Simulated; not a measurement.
# Timings for C2H5Si2: PBE, CCSD(T) and more

C2H5Si2 has 9 atoms, and is taken here with a charge of +1 and with spin multiplicity 1. A run at the CCSD(T)/def2-TZVPP level (216 basis functions) took 56 s, on 2 threads of an Arm Neoverse V2. Every run below took under a minute.

Neighbour distances include: Si–Si 2.68 Å, Si–C 1.77 to 1.98 Å, C–C 1.49 Å, Si–H 1.47 to 1.48 Å. Single points, run with an electronic-structure code. Settings: def2-TZVPP (216 functions). Each run used 2 threads of an Arm Neoverse V2.
- PBE-D4: 2.5 s; energy −657.50794 hartree
- r²SCAN-D4: 5.5 s; energy −657.80084 hartree
- B3LYP-D4: 3.2 s; energy −657.95813 hartree
- PBE0-D4: 3.1 s; energy −657.56945 hartree, HOMO–LUMO gap 4.81 eV
- ωB97M-V: 11 s; energy −657.82811 hartree
- CCSD(T) (12 frozen orbitals): 56 s; energy −656.83266 hartree, correlation energy −0.60379 hartree

At the same numerical settings on the same kind of machine, r²SCAN-D4 took about 2.2 times as long as PBE-D4, ωB97M-V about 4.3 times and CCSD(T) about 23 times.

The CCSD(T) run was launched with `dft run in.yaml --threads 2 --pin off --events-out ev --progress --plain --max-ram 4352MiB`.

Times are wall-clock times, each measured once on a shared host, where other jobs can slow it. The times of the program are those of a development build of December 2026. Unless noted, its times include a search for a lower state from other starts. The results hold for the settings shown, and need not be converged.
